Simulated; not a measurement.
Timings for GaSi2H2ClF2: HF and r²SCAN

GaSi2H2ClF2 (SMILES F[SiH2][Si-](F)[Ga+][Cl]) has 8 atoms, and is taken here as neutral and with spin multiplicity 1. A run at the r²SCAN-D4/def2-SVP level (124 basis functions) took 1.4 s, on 2 threads of an Intel Xeon 6975P-C (Granite Rapids). Every run below took under ten seconds.

Neighbour distances include: Ga–Cl 2.16 Å, Ga–Si 2.56 Å, Si–Si 2.34 Å, Si–F 1.67 to 1.69 Å. Single points, computed with an electronic-structure code. Each run used 2 threads of an Intel Xeon 6975P-C (Granite Rapids).

Method     Basis                     Energy (hartree)  HOMO–LUMO gap (eV)  Wall time  Notes
r²SCAN-D4  def2-SVP (124 functions)  −3164.14511       2.07                1.4 s      no search from other starts
HF         STO-3G (57 functions)     −3123.92107       –                   0.44 s

No cost ratio is given, since the runs differ in settings.

The r²SCAN-D4/def2-SVP run was launched with:
    dft run input.yaml --threads 2 --pin off --max-ram 4350MiB --events-out events.jsonl --progress --plain --runs-dir runs

Each time is the wall time of a single run on a shared host, where other jobs can slow it. The times of the program are those of a development build of December 2026. Unless noted, its times include a search for a lower state from other starts. Results belong to these settings; their convergence is not shown here.
